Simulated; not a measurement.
# CuPH4 at 3 levels of theory: results, times and hardware

CuPH4 has 6 atoms, and is taken here as neutral and with spin multiplicity 3, which need not be its ground state. A run at the PBE0-D4/def2-TZVP level (106 basis functions) finished in 3.6 s, on 4 threads of an Intel Xeon 6975P-C (Granite Rapids).

Neighbour distances: Cu–P 2.22 Å, Cu–H 1.52 Å, P–H 1.41 Å. Single points, run with an electronic-structure code. Settings: def2-TZVP (106 functions); unrestricted; no search from other starts. Each one ran with 4 threads of an Intel Xeon 6975P-C (Granite Rapids).

| Method | Energy (hartree) | Wall time | Notes |
| --- | --- | --- | --- |
| PBE-D4 | −1983.72174 | 1.8 s | started from an earlier run |
| r²SCAN-D4 | −1984.09195 | 3.5 s | started from an earlier run |
| PBE0-D4 | −1983.74896 | 3.6 s |  |

No ratio to PBE-D4 is drawn for r²SCAN-D4 or PBE0-D4, because of different settings or a start from an earlier run.

The PBE0-D4 run was launched with `dft run in.yaml --threads 4 --pin off --events-out ev --progress --plain --max-ram 3916MiB`.

Each time is the wall time of a single run on a host shared with other jobs, which makes it rough. The times of the program are those of a development build of December 2026. The results hold for the settings shown, and need not be converged.
